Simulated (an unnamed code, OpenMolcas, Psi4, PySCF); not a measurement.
# AlClF2 at 18 levels of theory: results, times and hardware

AlClF2 (SMILES [F][Al]([F])[Cl]) has 4 atoms, and is taken here as neutral and with spin multiplicity 3, which need not be its ground state. A run at the CCSD(T)/def2-SVPD level (97 basis functions) took 95 s in the unnamed code, on 1 thread of an Arm Neoverse V2.

Neighbour distances: Al–Cl 2.06 Å, Al–F 1.63 Å. Single points, run with the unnamed code. Settings: unrestricted. Hardware for each run: 1 thread of an Arm Neoverse V2.

| Method | Basis | Energy (hartree) | Correlation energy (hartree) | Wall time | Notes |
| --- | --- | --- | --- | --- | --- |
| PBE | def2-SVPD (97 functions) | −901.42468 | – | 23 s |  |
| revPBE | def2-SVPD (97 functions) | −901.72624 | – | 24 s |  |
| r²SCAN | def2-SVPD (97 functions) | −901.78756 | – | 86 s |  |
| HF | def2-SVPD (97 functions) | −899.89946 | – | 17 s |  |
| HSE06 | def2-SVPD (97 functions) | −901.44098 | – | 35 s |  |
| PBE0 | def2-SVPD (97 functions) | −901.46178 | – | 24 s |  |
| ωB97M-V | def2-SVPD (97 functions) | −901.83197 | – | 2.9 min |  |
| B2PLYP | def2-SVPD (97 functions) | −901.51869 | – | 42 s | 12 frozen orbitals |
| MP2 | def2-SVPD (97 functions) | −900.47894 | −0.57947 | 25 s | 12 frozen orbitals |
| RPA@PBE | def2-SVPD (97 functions) | −900.76458 | −0.96674 | 42 s | 12 frozen orbitals |
| CCSD(T) | def2-SVPD (97 functions) | −900.51345 | −0.61399 | 95 s | 12 frozen orbitals |
| full CI | STO-3G (28 functions) | −889.61113 | – | 97 s | 12 frozen orbitals |

No ratio to PBE/def2-SVPD is drawn for the higher levels, because of different settings or searches for a lower state. MP2/def2-SVPD gives 94 % of the correlation energy of CCSD(T)/def2-SVPD.

The geometry is the same as above. Single points, computed with Psi4 1.11. Settings: def2-SVPD (97 functions); unrestricted.

| Method | Energy (hartree) | Correlation energy (hartree) | Dipole (D) | Hardware | Notes |
| --- | --- | --- | --- | --- | --- |
| BLYP | −901.92777 | – | 2.68 | 1 thread, Intel Xeon Platinum 8259CL (Cascade Lake) | also forces |
| TPSS | −901.97820 | – | 2.68 | 1 thread, Intel Xeon Platinum 8259CL (Cascade Lake) | also forces |
| B3LYP | −901.95641 | – | 3.80 | 1 thread, Intel Xeon Platinum 8259CL (Cascade Lake) | also forces |
| B2PLYP | −901.51873 | – | – | 1 thread, AMD EPYC 7R43 (Zen 3) | 12 frozen orbitals; density fitting for correlation |
| MP2 | −900.47894 | −0.57947 | – | 1 thread, Intel Xeon at 2.5 GHz (Skylake/Cascade Lake) | 12 frozen orbitals |
| MP3 | −900.48844 | −0.58898 | – | 1 thread, Intel Xeon at 2.5 GHz (Skylake/Cascade Lake) | 12 frozen orbitals |
| CCSD | −900.49941 | −0.59995 | – | 1 thread, Intel Xeon at 2.5 GHz (Skylake/Cascade Lake) | 12 frozen orbitals |

MP2 gives 97 % of the correlation energy of CCSD.

The geometry is the same as above. Single points, computed with PySCF 2.14.0. Settings: def2-SVPD (97 functions); unrestricted. Each run used 1 thread of an Arm Neoverse V2.

| Method | Energy (hartree) | Correlation energy (hartree) | Dipole (D) | Notes |
| --- | --- | --- | --- | --- |
| M06-L | −901.88470 | – | 2.78 |  |
| B3LYP | −901.95641 | – | 3.80 |  |
| B2PLYP | −901.51869 | – | – | 12 frozen orbitals |
| CCSD(T) | −900.51345 | −0.61399 | – | 12 frozen orbitals |

The geometry is the same as above. Single points, run with OpenMolcas 26.06. Settings: def2-SVPD (97 functions); unrestricted. Hardware for each run: 1 thread of an Arm Neoverse V1.

| Method | Energy (hartree) | Dipole (D) |
| --- | --- | --- |
| PBE | −901.42468 | 2.62 |
| r²SCAN | −901.78762 | 3.15 |
| HF | −899.89946 | 5.58 |
| PBE0 | −901.46178 | 4.19 |

The CCSD(T)/def2-SVPD (unnamed code) run was launched with `dft run in.yaml --threads 1 --pin off --max-ram 3480MiB --events-out events.jsonl --progress --plain --runs-dir runs`.

Each time is the wall time of a single run on a shared host, where other jobs can slow it. The unnamed code was a development build of December 2026, and later builds may differ in speed. Unless noted, its times include a search for a lower state from other starts. The results hold for the settings shown, and need not be converged.
